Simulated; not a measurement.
# Timings for SiPHO: PBE, CCSD(T) and more

SiPHO has 4 atoms, and is taken here with a charge of +1 and with spin multiplicity 2. A run at the CCSD(T)/cc-pVDZ level (55 basis functions) finished in 22 s, on 1 thread of an Arm Neoverse V2.

Neighbour distances: Si–P 2.16 Å, P–O 1.57 Å, Si–O 1.94 Å, Si–H 1.55 Å. Single points, computed with an electronic-structure code. Settings: cc-pVDZ (55 functions); unrestricted. Each run used 1 thread of an Arm Neoverse V2.

| Method | Energy (hartree) | Correlation energy (hartree) | Wall time | Notes |
| --- | --- | --- | --- | --- |
| PBE | −705.89763 | – | 7.5 s |  |
| B97M-V | −706.08463 | – | 34 s |  |
| r²SCAN | −706.17873 | – | 20 s |  |
| HF | −704.72946 | – | 2.8 s |  |
| B3LYP | −706.30211 | – | 8.0 s |  |
| PBE0 | −705.93533 | – | 6.5 s |  |
| ωB97M-V | −706.21485 | – | 20 s |  |
| B2PLYP | −705.95123 | – | 9.5 s | 11 frozen orbitals |
| RPA@PBE | −705.29979 | −0.62025 | 10 s | 11 frozen orbitals |
| CCSD(T) | −705.13450 | −0.40504 | 22 s | 11 frozen orbitals |

No ratio to PBE is drawn for the higher levels, because of searches for a lower state. ⟨S²⟩ of the unrestricted determinant reaches 0.99, against 0.75 for a pure spin state. The T1 diagnostic reaches 0.055, so coupled cluster is less dependable here than usual.

The CCSD(T) run was launched with `dft run in.yaml --threads 1 --pin off --events-out ev --progress --plain --max-ram 2393MiB`.

Each time is the wall time of a single run on a host shared with other jobs, which makes it rough. The program was a development build of December 2026, and later builds may differ in speed. Unless noted, its times include a search for a lower state from other starts. Results belong to these settings; their convergence is not shown here.
